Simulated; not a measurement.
# SiPHO at 10 levels of theory: results, times and hardware

SiPHO has 4 atoms, and is taken here with a charge of +1 and with spin multiplicity 2. A run at the CCSDT(Q)/cc-pVTZ level (112 basis functions) finished in 89 s, on one NVIDIA H100 GPU and 2 threads of an AMD EPYC 7R13 (Zen 3). Every run below took under five minutes.

Neighbour distances: Si–P 2.06 Å, P–O 1.64 Å, O–H 0.96 Å. Single points, run with an electronic-structure code.

| Method | Basis | Energy (hartree) | Correlation energy (hartree) | Wall time | Hardware | Notes |
| --- | --- | --- | --- | --- | --- | --- |
| PBE | cc-pVTZ (112 functions) | −705.97561 | – | 10 s | 1 × NVIDIA H100 + 2 threads, AMD EPYC 7R13 (Zen 3) | unrestricted |
| r²SCAN | cc-pVDZ (55 functions) | −706.19999 | – | 15 s | 1 thread, AMD EPYC 7R13 (Zen 3) | unrestricted; also forces |
| HF | cc-pVTZ (112 functions) | −704.83183 | – | 28 s | 1 thread, AMD EPYC 7R13 (Zen 3) | unrestricted |
| B3LYP | cc-pVTZ (112 functions) | −706.38839 | – | 4.5 s | 1 × NVIDIA H100 + 2 threads, AMD EPYC 7R13 (Zen 3) | unrestricted |
| CAM-B3LYP | cc-pVTZ (112 functions) | −706.33465 | – | 6.0 s | 1 × NVIDIA H100 + 2 threads, AMD EPYC 7R13 (Zen 3) | unrestricted |
| PBE0 | cc-pVDZ (55 functions) | −705.96156 | – | 7.0 s | 1 thread, AMD EPYC 7R13 (Zen 3) | unrestricted; also forces |
| B2PLYP | cc-pVTZ (112 functions) | −706.06335 | – | 9.0 s | 1 × NVIDIA H100 + 2 threads, AMD EPYC 7R13 (Zen 3) | 11 frozen orbitals; unrestricted |
| RPA@PBE | cc-pVTZ (112 functions) | −705.53594 | −0.75276 | 7.5 s | 1 × NVIDIA H100 + 2 threads, AMD EPYC 7R13 (Zen 3) | 11 frozen orbitals; unrestricted |
| CCSD(T) | cc-pVDZ (55 functions) | −705.16310 | −0.39825 | 18 s | 1 thread, AMD EPYC 7R13 (Zen 3) | 11 frozen orbitals; restricted open-shell; also forces |
| CCSDT(Q) | cc-pVTZ (112 functions) | −705.32206 | −0.49339 | 89 s | 1 × NVIDIA H100 + 2 threads, AMD EPYC 7R13 (Zen 3) | 11 frozen orbitals; unrestricted |

No ratio to PBE/cc-pVTZ is drawn for the higher levels, because of different hardware or settings or searches for a lower state. Some correlated runs don't start from the lowest Hartree–Fock determinant. ⟨S²⟩ of the unrestricted determinant reaches 1.16, against 0.75 for a pure spin state. The T1 diagnostic reaches 0.071, so coupled cluster is less dependable here than usual. A busy host probably lengthened several of these runs.

The CCSDT(Q)/cc-pVTZ run was launched with `dft run in.yaml --threads 2 --pin off --events-out ev --progress --plain --max-ram 24576MiB --backend cuda --devices 0, --max-vram 18GiB`.

Times are wall-clock times, each measured once on a host shared with other jobs, which makes it rough. Other jobs may have used the GPU too. The program was a development build of December 2026, and later builds may differ in speed. Unless noted, its times include a search for a lower state from other starts. The results hold for the settings shown, and need not be converged.
